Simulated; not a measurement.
# How long does MP2 take for C2H6LiO?

C2H6LiO has 10 atoms, and is taken here with a charge of +1 and with spin multiplicity 3, which need not be its ground state. A run at the MP2/def2-QZVPP level (383 basis functions) took 49 s, on 4 threads of an Arm Neoverse N1. Every run below took under five minutes.

Neighbour distances: C–O 1.42 Å, Li–O 1.90 Å, C–H 1.09 Å. Single points, computed with an electronic-structure code. Settings: unrestricted. Each run used 4 threads of an Arm Neoverse N1.

| Method | Basis | Energy (hartree) | Correlation energy (hartree) | Wall time | Notes |
| --- | --- | --- | --- | --- | --- |
| PBE-D4 | def2-TZVPP | −161.98638 | – | 7.7 s |  |
| r²SCAN-D4 | def2-TZVPP | −162.10132 | – | 11 s |  |
| B3LYP-D4 | def2-TZVPP | −162.21327 | – | 4.8 s |  |
| PBE0-D4 | def2-TZVPP | −161.99361 | – | 4.8 s |  |
| ωB97M-V | def2-TZVPP | −162.09406 | – | 17 s |  |
| B2PLYP | def2-TZVPP | −162.04891 | – | 10 s | 3 frozen orbitals |
| MP2 | def2-QZVPP (383 functions) | −161.82747 | −0.61632 | 49 s | 3 frozen orbitals |
| CCSD(T) | def2-TZVPP | −161.85516 | −0.65216 | 86 s | 3 frozen orbitals |

No ratio to PBE-D4/def2-TZVPP is drawn for the higher levels, because of different settings or searches for a lower state.

The MP2/def2-QZVPP run was launched with `dft run input.yaml --threads 4 --pin off --max-ram 10240MiB --backend cpu --events-out ev --progress --plain --runs-dir out`.

Times are wall-clock times, each measured once on a host shared with other jobs, which makes it rough. The program was a development build of December 2026, and later builds may differ in speed. Unless noted, its times include a search for a lower state from other starts. Results belong to these settings; their convergence is not shown here.
